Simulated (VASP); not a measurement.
GdSCl at 2 levels of theory: results, times and hardware

The system is a slab of composition GdSCl. A run at the r²SCAN level (3 atoms, 9×9×1 k mesh) finished in 2.2 h in VASP, with 1 MPI rank on an AMD EPYC (Zen 5).

Cell: 3 atoms, edges of 4.050, 4.050 and 32.000 Å, angles of 90°, 90° and 120°. Single points with forces, stress and populations, run with VASP 6.6.1. Settings: a 9×9×1 k mesh; spin-polarised.

Method      Basis                    Gap (eV)  Largest force (eV/Å)  Net moment (μB)  Wall time  Hardware
PBE-D3(BJ)  PAW (Cl, Gd, S), 520 eV  2.40      0.006                 7.00             24 min     1 MPI rank, Intel Xeon
r²SCAN      PAW (Cl, Gd, S), 800 eV  3.58      0.038                 7.00             2.2 h      1 MPI rank, AMD EPYC (Zen 5)

No cost ratio is given, since the runs differ in hardware and settings. The time of r²SCAN includes a first step with PBE, which took 46 min.

Each step of the r²SCAN run was launched with:
    mpirun -np 1 vasp_std > vasp.out

Each time is the wall time of a single run on a host shared with other jobs, which makes it rough. Gaps lie between the cell's highest filled and lowest empty level on the k mesh. The results hold for the settings shown, and need not be converged.
